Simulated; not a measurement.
# GaBGeH6O at 11 levels of theory: results, times and hardware

GaBGeH6O (SMILES O[BH][GaH][GeH3]) has 10 atoms, and is taken here as neutral and with spin multiplicity 1. A run at the CCSD(T)/def2-TZVPP level (242 basis functions) took 66 s, on 4 threads of an AMD EPYC 9B45 (Zen 5). Every run below took under five minutes.

Neighbour distances include: Ga–Ge 2.46 Å, Ga–B 2.10 Å, B–O 1.35 Å, Ge–H 1.54 Å. Single points, run with an electronic-structure code. Each run used 4 threads of an AMD EPYC 9B45 (Zen 5).

| Method | Basis | Energy (hartree) | Correlation energy (hartree) | HOMO–LUMO gap (eV) | Dipole (D) | Wall time | Notes |
| --- | --- | --- | --- | --- | --- | --- | --- |
| LDA | def2-TZVPP (242 functions) | −4098.54354 | – | 3.01 | – | 0.60 s |  |
| BLYP-D4 | def2-TZVPP (242 functions) | −4105.70530 | – | 3.08 | – | 0.90 s |  |
| B97M-V | def2-TZVPP (242 functions) | −4104.83324 | – | 3.45 | – | 3.0 s |  |
| r²SCAN-D4 | def2-TZVPP (242 functions) | −4105.52495 | – | 3.58 | 2.68 | 1.8 s | also forces |
| CAM-B3LYP-D4 | def2-TZVPP (242 functions) | −4105.80248 | – | 7.13 | – | 1.6 s |  |
| HSE06-D4 | def2-TZVPP (242 functions) | −4104.96399 | – | 4.22 | – | 1.5 s |  |
| PBE0-D4 | def2-TZVPP (242 functions) | −4104.97026 | – | 4.98 | – | 1.4 s |  |
| B2PLYP | def2-TZVPP (242 functions) | −4104.78593 | – | – | – | 2.3 s | 20 frozen orbitals |
| MP2 | def2-QZVPP (472 functions) | −4103.17764 | −1.36989 | – | – | 9.5 s | 20 frozen orbitals |
| RPA@PBE | def2-TZVPP (242 functions) | −4102.99245 | −1.35159 | – | – | 1.9 s | 20 frozen orbitals |
| CCSD(T) | def2-TZVPP (242 functions) | −4102.61404 | −0.89347 | – | – | 66 s | 20 frozen orbitals |

On like hardware and at like settings, B2PLYP/def2-TZVPP took about 0.78 times as long as B97M-V/def2-TZVPP, RPA@PBE/def2-TZVPP about 0.66 times and CCSD(T)/def2-TZVPP about 22 times. A ratio under one can come from fewer iterations or a quieter host. No ratio to B97M-V/def2-TZVPP is drawn for MP2/def2-QZVPP, since the runs differ in settings.

The CCSD(T)/def2-TZVPP run was launched with `dft run in.yaml --threads 4 --pin off --events-out ev --progress --plain --max-ram 10444MiB`.

Times are wall-clock times, each measured once on a host shared with other jobs, which makes it rough. The times of the program are those of a development build of December 2026. Unless noted, its times include a search for a lower state from other starts. The results hold for the settings shown, and need not be converged.
